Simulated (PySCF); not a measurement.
# What BLYP and PBE0 cost for C6H11OP

C6H11OP (SMILES C=CP1(=O)CCC1C) has 19 atoms, and is taken here as neutral and with spin multiplicity 1. An NMR calculation at the PBE0/6-31++G** level (214 basis functions) finished in 32 s in PySCF, on 1 thread of an Arm Neoverse V2.

Neighbour distances: P–O 1.47 Å, C–P 1.81 to 1.87 Å, C–C 1.32 to 1.54 Å, C–H 1.08 to 1.10 Å. NMR calculations with field gradients, computed with PySCF 2.14.0 (with in-house routines). Settings: density fitting. Each one ran with 1 thread of an Arm Neoverse V2.

| Method | Basis | Mean C shielding (ppm) | Mean H shielding (ppm) | HOMO–LUMO gap (eV) | Wall time | Notes |
| --- | --- | --- | --- | --- | --- | --- |
| BLYP | pcSseg-1 (198 functions) | 108.2 | 28.72 | 4.33 | 44 s | also a triplet excitation |
| PBE0 | 6-31++G** (214 functions) | 134.2 | 28.66 | 6.62 | 32 s |  |

No cost ratio is given, since the runs differ in settings.

Times are wall-clock times, each measured once on a shared host, where other jobs can slow it. Results belong to these settings; their convergence is not shown here.
